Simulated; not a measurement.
# Timings for C2H4BCl: PBE, CCSD(T) and more

C2H4BCl (SMILES B=CCCl) has 8 atoms, and is taken here as neutral and with spin multiplicity 1. A run at the CCSD(T)/def2-TZVPP level (191 basis functions) took 53 s, on 2 threads of an Arm Neoverse V2. Every run below took under a minute.

Neighbour distances include: C–Cl 1.81 Å, C–C 1.48 Å, B–C 1.38 Å, C–H 1.09 Å. Single points, computed with an electronic-structure code. Settings: def2-TZVPP (191 functions). Each run used 2 threads of an Arm Neoverse V2.

| Method | Energy (hartree) | Correlation energy (hartree) | HOMO–LUMO gap (eV) | Wall time | Notes |
| --- | --- | --- | --- | --- | --- |
| PBE-D4 | −563.30964 | – | – | 2.1 s |  |
| r²SCAN-D4 | −563.54631 | – | – | 4.2 s |  |
| B3LYP-D4 | −563.67909 | – | – | 2.7 s |  |
| PBE0-D4 | −563.36171 | – | 4.98 | 2.8 s |  |
| ωB97M-V | −563.56790 | – | – | 8.5 s |  |
| CCSD(T) | −562.90876 | −0.68303 | – | 53 s | 8 frozen orbitals |

With matching settings and hardware, r²SCAN-D4 took about 2.0 times as long as PBE-D4, ωB97M-V about 4.1 times and CCSD(T) about 25 times.

Neighbour distances at the start include: C–Cl 1.81 Å, C–C 1.49 Å, B–C 1.39 Å, C–H 1.09 Å. Geometry optimisations, computed with an electronic-structure code. Hardware for each run: 2 threads of an Arm Neoverse V2.

| Method | Basis | Energy (hartree) | Dipole (D) | Wall time |
| --- | --- | --- | --- | --- |
| r²SCAN-D4 | 6-31G* (72 functions) | −563.47200 | 2.99 | 14 s |
| PBE0-D4 | def2-TZVP (154 functions) | −563.36038 | 2.58 | 27 s |

No cost ratio is given, since the runs differ in settings.

The CCSD(T)/def2-TZVPP run was launched with `dft run in.yaml --threads 2 --pin off --events-out ev --progress --plain --max-ram 4352MiB`.

Each time is the wall time of a single run on a shared host, where other jobs can slow it. The times of the program are those of a development build of December 2026. Unless noted, its times include a search for a lower state from other starts. The results hold for the settings shown, and need not be converged.
